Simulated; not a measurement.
# What PBE and CCSD(T) cost for C2H6BFSi

C2H6BFSi (SMILES BC=C(F)[SiH3]) has 11 atoms, and is taken here as neutral and with spin multiplicity 1. A run at the CCSD(T)/def2-TZVPP level (250 basis functions) finished in 92 s, on 4 threads of an Intel Xeon Platinum 8259CL (Cascade Lake). Every run below took under five minutes.

Neighbour distances include: Si–C 1.89 Å, C–F 1.34 Å, C–C 1.34 Å, B–C 1.53 Å. Single points, run with an electronic-structure code. Each run used 4 threads of an Intel Xeon Platinum 8259CL (Cascade Lake).

| Method | Basis | Energy (hartree) | Correlation energy (hartree) | HOMO–LUMO gap (eV) | Dipole (D) | Wall time | Notes |
| --- | --- | --- | --- | --- | --- | --- | --- |
| PBE-D4 | def2-TZVPP (250 functions) | −493.64861 | – | 3.85 | 1.97 | 2.7 s | also forces |
| r²SCAN-D4 | def2-TZVPP (250 functions) | −493.90840 | – | 4.27 | 1.95 | 4.4 s | also forces |
| PBE0-D4 | def2-TZVPP (250 functions) | −493.69305 | – | 5.87 | – | 3.3 s |  |
| ωB97M-V | def2-TZVPP (250 functions) | −493.93879 | – | 10.06 | 1.91 | 11 s | also forces |
| ωB97X-V | def2-TZVPP (250 functions) | −493.93536 | – | 10.30 | – | 9.5 s |  |
| B2PLYP | def2-TZVPP (250 functions) | −493.76897 | – | – | – | 5.5 s | 9 frozen orbitals |
| MP2 | def2-QZVPP (478 functions) | −493.19683 | −0.84709 | – | – | 35 s | 9 frozen orbitals |
| CCSD(T) | def2-TZVPP (250 functions) | −493.19925 | −0.86753 | – | – | 92 s | 9 frozen orbitals |

At the same numerical settings on the same kind of machine, r²SCAN-D4/def2-TZVPP took about 1.6 times as long as PBE-D4/def2-TZVPP, and ωB97M-V/def2-TZVPP about 4.0 times. No ratio to PBE-D4/def2-TZVPP is drawn for the other higher levels, since the runs differ in settings.

The CCSD(T)/def2-TZVPP run was launched with `dft run in.yaml --threads 4 --pin off --events-out ev --progress --plain --max-ram 10444MiB`.

Each time is the wall time of a single run on a host shared with other jobs, which makes it rough. The program was a development build of December 2026, and later builds may differ in speed. Unless noted, its times include a search for a lower state from other starts. Results belong to these settings; their convergence is not shown here.
